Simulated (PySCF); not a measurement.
How long does PBE0 take for C4H9ClSSi?

C4H9ClSSi (SMILES C=CC[SiH](Cl)SC) has 16 atoms, and is taken here as neutral and with spin multiplicity 1. An NMR calculation at the PBE0/pcSseg-1 level (185 basis functions) finished in 67 s in PySCF, on 1 thread of an Arm Neoverse N1. Every run below took under five minutes.

Neighbour distances include: Si–Cl 2.02 Å, Si–S 2.15 Å, C–S 1.82 Å, Si–C 1.90 Å. NMR calculation, computed with PySCF 2.14.0 (with in-house routines). Settings: pcSseg-1 (185 functions); density fitting. BHandHLYP took 18 s on 1 thread of an Arm Neoverse V2. Result: mean C shielding 110.5 ppm, mean H shielding 28.28 ppm, HOMO–LUMO gap 9.20 eV.

Another geometry was used too. Neighbour distances include: Si–Cl 2.03 Å, Si–S 2.15 Å, C–S 1.82 Å, Si–C 1.90 Å. NMR calculation with field gradients and fields on a grid, computed with PySCF 2.14.0 (with in-house routines). Settings: pcSseg-1 (185 functions); density fitting. PBE0 took 67 s on 1 thread of an Arm Neoverse N1. Result: mean C shielding 110.4 ppm, mean H shielding 28.04 ppm, HOMO–LUMO gap 6.85 eV.

Times are wall-clock times, each measured once on a shared host, where other jobs can slow it. The results hold for the settings shown, and need not be converged.
